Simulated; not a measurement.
# What PBE and r²SCAN cost for Li4Ba

The system is a periodic cell of composition Li4Ba. A relaxation of cell and atoms at the r²SCAN level (30 atoms, 6×6×4 k mesh) finished in 4.9 min, on 4 threads of an Arm Neoverse V2.

Starting cell: 30 atoms, space group P6_3/mmc, edges of 10.853, 10.853 and 8.897 Å, angles of 90°, 90° and 120°, 30.25 Å³ per atom. Relaxations of cell and atoms, run with an electronic-structure code. Settings: a 6×6×4 k mesh; no spin polarisation.
- PBE (plane waves to 420 eV with PAW): 13 min on 1 thread of an Arm Neoverse V1; relaxed volume 29.63 Å³/atom, no gap
- r²SCAN (plane waves to 500 eV with PAW): 4.9 min on 4 threads of an Arm Neoverse V2; relaxed volume 30.84 Å³/atom, no gap

No cost ratio is given, since the runs differ in hardware and settings.

The r²SCAN run was launched with `dft run input.yaml --threads 4 --pin off --max-ram 8192MiB --backend cpu --events-out ev --progress --plain --runs-dir out`.

Times are wall-clock times, each measured once on a host shared with other jobs, which makes it rough. The program was a development build of December 2026, and later builds may differ in speed. The results hold for the settings shown, and need not be converged.
